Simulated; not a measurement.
# The cost of calculations on Pb4TeSe3

The system is a crystal of composition Pb4TeSe3. A run at the HSE06 level (8 atoms, 6×6×4 k mesh) needed 92 min, on 4 threads of an Intel Xeon at 2.7 GHz.

Starting cell: 8 atoms, space group C2/m, edges of 4.435, 7.681 and 7.681 Å, angles of 99.6°, 90° and 106.8°, 30.84 Å³ per atom. Relaxations of cell and atoms, computed with an electronic-structure code. Settings: no spin polarisation. Hardware for each run: 4 threads of an Intel Xeon at 2.7 GHz.

| Method | Basis | k mesh | Relaxed volume (Å³/atom) | Gap (eV) | Wall time | Notes |
| --- | --- | --- | --- | --- | --- | --- |
| LDA | PAW, 420 eV | 8×8×6 | 28.71 | 0.19 | 5.4 min |  |
| PBEsol | PAW, 420 eV | 8×8×6 | 29.59 | 0.30 | 6.4 min | also fields on a grid |
| r²SCAN | PAW, 500 eV | 6×6×4 | 30.75 | 0.78 | 3.7 min | also fields on a grid |

No ratio to LDA is drawn for r²SCAN, since the runs differ in settings.

Another cell: 8 atoms, space group C2/m, edges of 4.375, 7.580 and 7.569 Å, angles of 99.5°, 90° and 106.8°, 29.59 Å³ per atom. Single points with forces, stress and bands on a path, computed with an electronic-structure code. Settings: plane waves to 420 eV with PAW; no spin polarisation. Each run used 4 threads of an Intel Xeon at 2.7 GHz.

| Method | k mesh | Gap (eV) | Pressure (GPa) | Largest force (eV/Å) | Wall time |
| --- | --- | --- | --- | --- | --- |
| PBEsol | 8×8×6 | 0.30 | 0.0 | 0.001 | 56 s |
| HSE06 | 6×6×4 | 0.77 | 1.8 | 0.022 | 92 min |

No cost ratio is given, since the runs differ in settings.

The HSE06 run was launched with `dft run input.yaml --threads 4 --pin off --max-ram 10240MiB --backend cpu --events-out ev --progress --plain --runs-dir out`.

Each time is the wall time of a single run on a shared host, where other jobs can slow it. The program was a development build of December 2026, and later builds may differ in speed. Gaps are read on the k mesh, which can miss the band edges. The results hold for the settings shown, and need not be converged.
